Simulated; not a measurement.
# The cost of calculations on C2H3Ga

C2H3Ga (SMILES [CH-]1[CH2][Ga+]1) has 6 atoms, and is taken here as neutral and with spin multiplicity 3, which need not be its ground state. A run at the r²SCAN-D4/def2-SVP level (75 basis functions) finished in 2.0 s, on 1 thread of an Intel Xeon 6975P-C (Granite Rapids).

Neighbour distances: Ga–C 2.16 to 2.26 Å, C–C 1.45 Å, C–H 1.09 to 1.10 Å. Single points, computed with an electronic-structure code. Settings: unrestricted. Each run used 1 thread of an Intel Xeon 6975P-C (Granite Rapids).
- r²SCAN-D4 (def2-SVP, 75 functions; no search from other starts): 2.0 s; energy −2002.35646 hartree
- HF (STO-3G, 31 functions): 2.5 s; energy −1977.39163 hartree

No cost ratio is given, since the runs differ in settings. ⟨S²⟩ of the unrestricted determinant reaches 2.82, against 2.00 for a pure spin state.

The r²SCAN-D4/def2-SVP run was launched with `dft run input.yaml --threads 1 --pin off --max-ram 2610MiB --events-out events.jsonl --progress --plain --runs-dir runs`.

Each time is the wall time of a single run on a shared host, where other jobs can slow it. The times of the program are those of a development build of December 2026. Unless noted, its times include a search for a lower state from other starts. Results belong to these settings; their convergence is not shown here.
